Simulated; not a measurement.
# PH5 at 2 levels of theory: results, times and hardware

PH5 has 6 atoms, and is taken here as neutral and with spin multiplicity 1. A geometry optimisation at the PBE0-D4/def2-SVP level (43 basis functions) finished in 4.3 s, on 1 thread of an Arm Neoverse V1. Every run below took under ten seconds.

Neighbour distances at the start: P–H 1.39 Å. No bond of normal length joins H, H and PH3, which come within 0.80 Å. Geometry optimisations, run with an electronic-structure code. Settings: def2-SVP (43 functions).
- PBE-D4: 1.4 s on 2 threads of an Intel Xeon 6975P-C (Granite Rapids); energy −344.02458 hartree, dipole 0.89 D
- PBE0-D4 (no search from other starts): 4.3 s on 1 thread of an Arm Neoverse V1; energy −344.06198 hartree, dipole 0.96 D

No cost ratio is given, since the runs differ in hardware and settings.

The PBE0-D4 run was launched with `dft run input.yaml --threads 1 --pin off --max-ram 2048MiB --backend cpu --events-out ev --progress --plain --runs-dir out`.

Each time is the wall time of a single run on a shared host, where other jobs can slow it. The program was a development build of December 2026, and later builds may differ in speed. Unless noted, its times include a search for a lower state from other starts. The results hold for the settings shown, and need not be converged.
